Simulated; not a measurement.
How long does CCSD(T) take for LiSi2?

LiSi2 has 3 atoms, and is taken here as neutral and with spin multiplicity 4, which need not be its ground state. A run at the CCSD(T)/def2-TZVPP level (103 basis functions) needed 1.9 s, on 4 threads of an Arm Neoverse V2, building on an earlier run. Every run below took under ten seconds.

Neighbour distances: Si–Si 2.31 Å, Li–Si 2.55 Å. Single points, run with an electronic-structure code. Settings: unrestricted. Each run used 4 threads of an Arm Neoverse V2.

Method        Basis                       Energy (hartree)  Correlation energy (hartree)  Wall time  Notes
PBE-D4        def2-TZVP (88 functions)    −586.08081        –                             0.80 s     no search from other starts; started from an earlier run
revPBE-D4     def2-TZVP (88 functions)    −586.28430        –                             0.70 s     no search from other starts; started from an earlier run
B97M-V        def2-TZVP (88 functions)    −586.26360        –                             3.0 s      no search from other starts; started from an earlier run
r²SCAN-D4     def2-TZVP (88 functions)    −586.33107        –                             1.8 s      no search from other starts; started from an earlier run
HF            STO-3G (23 functions)       −578.42122        –                             0.15 s     no search from other starts
CAM-B3LYP-D4  def2-TZVP (88 functions)    −586.37438        –                             1.9 s      no search from other starts; started from an earlier run
PBE0-D4       def2-TZVP (88 functions)    −586.13035        –                             4.4 s      started from an earlier run
ωB97M-V       def2-TZVP (88 functions)    −586.33428        –                             8.0 s      no search from other starts; started from an earlier run
MP2           def2-TZVP (88 functions)    −585.41106        −0.19079                      0.60 s     10 frozen orbitals; no search from other starts; started from an earlier run
RPA@PBE       def2-TZVP (88 functions)    −585.60974        −0.42176                      0.95 s     10 frozen orbitals; no search from other starts; started from an earlier run
CCSD(T)       def2-TZVPP (103 functions)  −585.46484        −0.24369                      1.9 s      10 frozen orbitals; no search from other starts; started from an earlier run

No ratio to PBE-D4/def2-TZVP is drawn for the higher levels, because of different settings or a start from an earlier run.

The CCSD(T)/def2-TZVPP run was launched with:
    dft run in.yaml --threads 4 --pin off --events-out ev --progress --plain --max-ram 3916MiB

Each time is the wall time of a single run on a host shared with other jobs, which makes it rough. The program was a development build of December 2026, and later builds may differ in speed. Unless noted, its times include a search for a lower state from other starts. The results hold for the settings shown, and need not be converged.
